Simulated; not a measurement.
# The cost of calculations on C5H5ClN2

C5H5ClN2 (SMILES Cc1cncc(Cl)n1) has 13 atoms, and is taken here as neutral and with spin multiplicity 1. A run at the CCSD(T)/def2-SVP level (141 basis functions) took 79 s, on 2 threads of an Intel Xeon at 2.5 GHz (Skylake/Cascade Lake). Every run below took under five minutes.

Neighbour distances: C–Cl 1.74 Å, C–N 1.32 to 1.34 Å, C–C 1.40 to 1.50 Å, C–H 1.10 Å. Single points, computed with an electronic-structure code. Each one ran with 2 threads of an Intel Xeon at 2.5 GHz (Skylake/Cascade Lake).

| Method | Basis | Energy (hartree) | Correlation energy (hartree) | Wall time | Notes |
| --- | --- | --- | --- | --- | --- |
| MP2 | def2-TZVPP (329 functions) | −762.13586 | −1.37806 | 45 s | 12 frozen orbitals |
| CCSD(T) | def2-SVP (141 functions) | −761.46352 | −1.20145 | 79 s | 12 frozen orbitals |

No ratio is drawn from the two times, since the runs differ in settings.

Another geometry was used too. Neighbour distances: C–Cl 1.72 Å, C–N 1.32 to 1.33 Å, C–C 1.39 to 1.49 Å, C–H 1.08 to 1.09 Å. Single point, computed with an electronic-structure code. Settings: def2-SVP (141 functions); no search from other starts. r²SCAN-D4 took 6.6 s on 2 threads of an Intel Xeon at 2.5 GHz (Skylake/Cascade Lake). Result: energy −762.67179 hartree, HOMO–LUMO gap 3.95 eV.

The CCSD(T)/def2-SVP run was launched with `dft run input.yaml --threads 2 --pin off --max-ram 5220MiB --events-out events.jsonl --progress --plain --runs-dir runs`.

Each time is the wall time of a single run on a host shared with other jobs, which makes it rough. The program was a development build of December 2026, and later builds may differ in speed. Unless noted, its times include a search for a lower state from other starts. Results belong to these settings; their convergence is not shown here.
